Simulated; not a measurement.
# The cost of calculations on C4H8K

C4H8K has 13 atoms, and is taken here with a charge of +1 and with spin multiplicity 3, which need not be its ground state. A run at the PBE0/def2-TZVPD level (256 basis functions) finished in 21 s, on 2 threads of an Arm Neoverse V1.

Neighbour distances: K–C 3.01 to 3.29 Å, C–C 1.34 to 1.50 Å, C–H 1.09 to 1.10 Å. Single point, computed with an electronic-structure code. Settings: def2-TZVPD (256 functions); unrestricted. PBE0 took 21 s on 2 threads of an Arm Neoverse V1. Result: energy −756.52497 hartree.

Another geometry was used too. Neighbour distances: K–C 2.89 to 3.32 Å, C–C 1.34 to 1.49 Å, C–H 1.08 to 1.09 Å. Single point, computed with an electronic-structure code. Settings: def2-SVP (120 functions); unrestricted; no search from other starts. r²SCAN-D4 took 6.6 s on 2 threads of an Arm Neoverse V1. Result: energy −756.51160 hartree.

The PBE0/def2-TZVPD run was launched with `dft run input.yaml --threads 2 --pin off --max-ram 4350MiB --events-out events.jsonl --progress --plain --runs-dir runs`.

Each time is the wall time of a single run on a shared host, where other jobs can slow it. The times of the program are those of a development build of December 2026. Unless noted, its times include a search for a lower state from other starts. The results hold for the settings shown, and need not be converged.
